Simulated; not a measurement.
# What PBE and CCSD(T) cost for CH3AlSi2

CH3AlSi2 has 7 atoms, and is taken here as neutral and with spin multiplicity 1. A run at the CCSD(T)/def2-TZVPP level (199 basis functions) finished in 36 s, on 2 threads of an Arm Neoverse V1. Every run below took under a minute.

Neighbour distances: Al–Si 2.45 to 2.83 Å, Si–C 1.69 Å, Al–C 1.78 Å, Si–H 1.49 Å. Single points, computed with an electronic-structure code. Settings: def2-TZVPP (199 functions). Each run used 2 threads of an Arm Neoverse V1.
- PBE-D4: 2.3 s; energy −860.77298 hartree
- r²SCAN-D4: 4.7 s; energy −861.14445 hartree
- B3LYP-D4: 3.1 s; energy −861.32514 hartree
- PBE0-D4: 3.3 s; energy −860.84480 hartree, HOMO–LUMO gap 4.48 eV
- ωB97M-V: 11 s; energy −861.17453 hartree
- CCSD(T) (16 frozen orbitals): 36 s; energy −859.83320 hartree, correlation energy −0.51536 hartree

On like hardware and at like settings, r²SCAN-D4 took about 2.1 times as long as PBE-D4, ωB97M-V about 4.7 times and CCSD(T) about 16 times.

The CCSD(T) run was launched with `dft run in.yaml --threads 2 --pin off --events-out ev --progress --plain --max-ram 4352MiB`.

Each time is the wall time of a single run on a shared host, where other jobs can slow it. The times of the program are those of a development build of December 2026. Unless noted, its times include a search for a lower state from other starts. Results belong to these settings; their convergence is not shown here.
